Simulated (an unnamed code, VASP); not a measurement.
# InBi: results and run times by method

The system is a slab of composition InBi. A run at the HSE06 level (2 atoms, 6×6×1 k mesh) took 25 s in the unnamed code, on one NVIDIA H100 GPU and 2 threads of an AMD EPYC 7R13 (Zen 3).

Cell: 2 atoms, edges of 4.749, 4.749 and 24.600 Å, angles of 90°, 90° and 120°. Single points with forces, stress and bands on a path, computed with the unnamed code. Settings: a 6×6×1 k mesh; no spin polarisation.

| Method | Basis | Gap (eV) | Largest force (eV/Å) | Wall time | Hardware |
| --- | --- | --- | --- | --- | --- |
| PBE | PAW, 420 eV | 0.19 | 0.149 | 3.9 s | 2 threads, Intel Xeon 6975P-C (Granite Rapids) |
| r²SCAN | PAW, 500 eV | 0.45 | 0.004 | 8.9 s | 2 threads, AMD EPYC 7R13 (Zen 3) |
| HSE06 | PAW, 420 eV | 0.65 | 0.009 | 25 s | 1 × NVIDIA H100 + 2 threads, AMD EPYC 7R13 (Zen 3) |
| PBE0 | PAW, 420 eV | 1.17 | 0.015 | 62 s | 1 × NVIDIA H100 + 2 threads, AMD EPYC 7R13 (Zen 3) |

No ratio to PBE is drawn for r²SCAN, HSE06 or PBE0, since the runs differ in hardware or settings. The gap is 0.46 eV wider with HSE06 than with PBE.

The cell is the same as above. Single points with forces and stress, computed with VASP 6.6.1. Settings: a 6×6×1 k mesh; no spin polarisation. Each one ran with 1 MPI rank on an Intel Xeon.

| Method | Basis | Gap (eV) | Largest force (eV/Å) | Notes |
| --- | --- | --- | --- | --- |
| PBE | PAW (Bi_d, In_d), 400 eV | – | 0.150 | also fields on a grid |
| r²SCAN | PAW (Bi_d, In_d), 440 eV | 0.44 | 0.005 |  |
| HSE06 | PAW (Bi_d, In_d), 400 eV | 0.63 | 0.003 |  |

The starting cell is the same as above. Relaxation of the atoms and part of the cell, run with the unnamed code. Settings: plane waves to 420 eV with PAW; a 6×6×1 k mesh; no spin polarisation. HSE06 took 2.7 min on one NVIDIA H100 GPU and 2 threads of an AMD EPYC 7R13 (Zen 3). Result: gap 0.66 eV.

Another structure of this composition, at the start: 2 atoms, edges of 4.810, 4.810 and 24.600 Å, angles of 90°, 90° and 120°. Relaxations of the atoms and part of the cell, run with the unnamed code. Settings: a 6×6×1 k mesh; no spin polarisation. Each one ran with one NVIDIA H100 GPU and 2 threads of an AMD EPYC 7R13 (Zen 3).

| Method | Basis | Gap (eV) | Wall time |
| --- | --- | --- | --- |
| PBEsol | PAW, 420 eV | 0.19 | 40 s |
| r²SCAN | PAW, 500 eV | 0.45 | 42 s |

No cost ratio is given, since the runs differ in settings.

Each step of the HSE06 (VASP) run was launched with `mpirun -np 1 vasp_std > vasp.out`.

Each time is the wall time of a single run on a host shared with other jobs, which makes it rough. Other jobs may have used the GPU too. The unnamed code was a development build of December 2026, and later builds may differ in speed. Gaps lie between the cell's highest filled and lowest empty level on the k mesh. Results belong to these settings; their convergence is not shown here.
